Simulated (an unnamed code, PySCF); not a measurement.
Timings for C2H7FSi2: RPA@PBE and more

C2H7FSi2 has 12 atoms, and is taken here as neutral and with spin multiplicity 1. A run at the RPA@PBE/cc-pVQZ level (493 basis functions) needed 20 s in the unnamed code, on 4 threads of an Arm Neoverse V2.

Neighbour distances include: Si–Si 2.63 Å, Si–F 1.63 Å, Si–C 1.89 to 1.91 Å, Si–H 1.49 Å. NMR calculations, run with PySCF 2.14.0 (with in-house routines). Settings: pcSseg-2 (292 functions); density fitting.

Method  Mean C shielding (ppm)  Mean H shielding (ppm)  HOMO–LUMO gap (eV)
B97-D   175.6                   28.64                   6.04
PBE     175.2                   28.29                   5.87
B3LYP   175.6                   28.70                   7.57
PBE0    181.5                   28.52                   7.97

Another geometry was used too. Neighbour distances include: Si–Si 2.63 Å, Si–F 1.65 Å, Si–C 1.90 to 1.92 Å, Si–H 1.50 Å. Single points, run with the unnamed code. Each run used 2 threads of an Intel Xeon at 2.7 GHz.

Method   Basis                       Energy (hartree)  Correlation energy (hartree)  Wall time  Notes
MP2      def2-TZVPP (275 functions)  −758.12246        −0.83717                      13 s       13 frozen orbitals
CCSD(T)  def2-SVP (113 functions)    −757.59133        −0.73275                      14 s       13 frozen orbitals

No cost ratio is given, since the runs differ in settings.

Another geometry was used too. Neighbour distances include: Si–Si 2.75 Å, Si–F 1.62 Å, Si–C 1.91 to 1.92 Å, Si–H 1.45 to 1.47 Å. Single point, run with the unnamed code. Settings: cc-pVQZ (493 functions). RPA@PBE (13 frozen orbitals) took 20 s on 4 threads of an Arm Neoverse V2. Result: energy −758.76240 hartree, correlation energy −1.52065 hartree.

Neighbour distances include: Si–Si 2.75 Å, Si–F 1.62 Å, Si–C 1.91 to 1.92 Å, Si–H 1.45 to 1.47 Å. Single point, computed with the unnamed code. Settings: def2-SVP (113 functions); no search from other starts. r²SCAN-D4 took 2.2 s on 2 threads of an Intel Xeon at 2.7 GHz. Result: energy −758.85083 hartree.

The RPA@PBE/cc-pVQZ run was launched with:
    dft run input.yaml --threads 4 --pin off --max-ram 10800MiB --backend cpu --events-out ev --progress --plain --runs-dir out

Each time is the wall time of a single run on a host shared with other jobs, which makes it rough. The times of the unnamed code are those of a development build of December 2026. Unless noted, its times include a search for a lower state from other starts. Results belong to these settings; their convergence is not shown here.
